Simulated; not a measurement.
# How long does r²SCAN take for CBF2S?

CBF2S has 5 atoms, and is taken here with a charge of −1 and with spin multiplicity 3, which need not be its ground state. A run at the r²SCAN-D4/def2-SVPD level (113 basis functions) finished in 3.3 s, on 2 threads of an Arm Neoverse V1. Every run below took under ten seconds.

Neighbour distances: B–S 1.78 Å, C–F 1.37 Å, B–F 1.40 Å, B–C 1.45 Å. Single points, run with an electronic-structure code. Settings: unrestricted. Each one ran with 2 threads of an Arm Neoverse V1.
- r²SCAN-D4 (def2-SVPD, 113 functions; no search from other starts): 3.3 s; energy −660.41667 hartree
- HF (STO-3G, 29 functions): 0.28 s; energy −650.87919 hartree

No ratio is drawn from the two times, since the runs differ in settings. ⟨S²⟩ of the unrestricted determinant reaches 2.25, against 2.00 for a pure spin state.

The r²SCAN-D4/def2-SVPD run was launched with `dft run input.yaml --threads 2 --pin off --max-ram 4350MiB --events-out events.jsonl --progress --plain --runs-dir runs`.

Each time is the wall time of a single run on a host shared with other jobs, which makes it rough. The program was a development build of December 2026, and later builds may differ in speed. Unless noted, its times include a search for a lower state from other starts. The results hold for the settings shown, and need not be converged.
